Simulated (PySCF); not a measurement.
# Timings for CeN3H6: revPBE and TPSS

CeN3H6 has 10 atoms, and is taken here with a charge of +1 and with spin multiplicity 1. A run at the TPSS level (102 basis functions) needed 9.3 s in PySCF, on 2 threads of an Arm Neoverse V1, building on an earlier run.

Neighbour distances: Ce–N 2.12 Å, Ce–H 2.85 to 2.86 Å, N–H 1.02 Å. Single points with forces, computed with PySCF 2.14.0. Settings: Ce lcecp-2-SVP with ECP46, N def2-SVP, H def2-SVP (102 functions); density fitting; started from an earlier run. Hardware for each run: 2 threads of an Arm Neoverse V1.

| Method | Energy (hartree) | HOMO–LUMO gap (eV) | Wall time |
| --- | --- | --- | --- |
| revPBE | −206.17843 | 3.36 | 7.2 s |
| TPSS | −206.20799 | 3.54 | 9.3 s |

No ratio is drawn from the two times, because of a start from an earlier run.

The TPSS run was launched with `OMP_NUM_THREADS=2 python run.py`.

Each time is the wall time of a single run on a host shared with other jobs, which makes it rough. The results hold for the settings shown, and need not be converged.
